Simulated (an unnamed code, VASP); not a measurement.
# What r²SCAN cost for Ca3BiP

The system is a crystal of composition Ca3BiP. A relaxation of cell and atoms at the r²SCAN+rVV10 level (10 atoms, 6×6×2 k mesh) needed 3.6 min in the unnamed code, on 4 threads of an Arm Neoverse N1.

Starting cell: 10 atoms, space group Cmcm, edges of 7.185, 7.185 and 10.060 Å, angles of 90°, 90° and 144.9°, 29.86 Å³ per atom. Relaxation of cell and atoms, run with the unnamed code. Settings: plane waves to 500 eV with PAW; a 6×6×2 k mesh; no spin polarisation. r²SCAN+rVV10 took 3.6 min on 4 threads of an Arm Neoverse N1. Result: relaxed volume 30.47 Å³/atom, gap 0.49 eV.

The cell is the same as at the start above. Single point with forces and stress, run with VASP 6.6.1. Settings: plane waves to 500 eV with PAW (Bi_d, Ca_sv, P); a 6×6×2 k mesh; no spin polarisation; PBEsol. Result: gap 0.12 eV, pressure 0.1 GPa, largest force 0.010 eV/Å.

The r²SCAN+rVV10 run was launched with `dft run input.yaml --threads 4 --pin off --max-ram 4608MiB --backend cpu --events-out ev --progress --plain --runs-dir out`.

Times are wall-clock times, each measured once on a host shared with other jobs, which makes it rough. The unnamed code was a development build of December 2026, and later builds may differ in speed. Gaps are read on the k mesh, which can miss the band edges. Results belong to these settings; their convergence is not shown here.
